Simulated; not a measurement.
# What r²SCAN and CCSD(T) cost for C5H6F2S

C5H6F2S (SMILES FC1(F)CCC(=S)C1) has 14 atoms, and is taken here as neutral and with spin multiplicity 1. A run at the CCSD(T)/def2-SVP level (146 basis functions) needed 40 s, on 4 threads of an Arm Neoverse V2. Every run below took under a minute.

Neighbour distances: C–S 1.62 Å, C–F 1.36 to 1.37 Å, C–C 1.51 to 1.53 Å, C–H 1.10 to 1.11 Å. Single points, run with an electronic-structure code. Each run used 4 threads of an Arm Neoverse V2.

| Method | Basis | Energy (hartree) | Correlation energy (hartree) | Wall time | Notes |
| --- | --- | --- | --- | --- | --- |
| MP2 | def2-TZVPP (343 functions) | −790.88443 | −1.48094 | 12 s | 12 frozen orbitals |
| CCSD(T) | def2-SVP (146 functions) | −790.06732 | −1.26352 | 40 s | 12 frozen orbitals |

No ratio is drawn from the two times, since the runs differ in settings.

Another geometry was used too. Neighbour distances: C–S 1.62 Å, C–F 1.36 Å, C–C 1.50 to 1.53 Å, C–H 1.09 Å. Single point, run with an electronic-structure code. Settings: def2-SVP (146 functions); no search from other starts. r²SCAN-D4 took 2.2 s on 4 threads of an Arm Neoverse V2. Result: energy −791.37135 hartree.

The CCSD(T)/def2-SVP run was launched with `dft run input.yaml --threads 4 --pin off --max-ram 7830MiB --events-out events.jsonl --progress --plain --runs-dir runs`.

Times are wall-clock times, each measured once on a shared host, where other jobs can slow it. The times of the program are those of a development build of December 2026. Unless noted, its times include a search for a lower state from other starts. The results hold for the settings shown, and need not be converged.
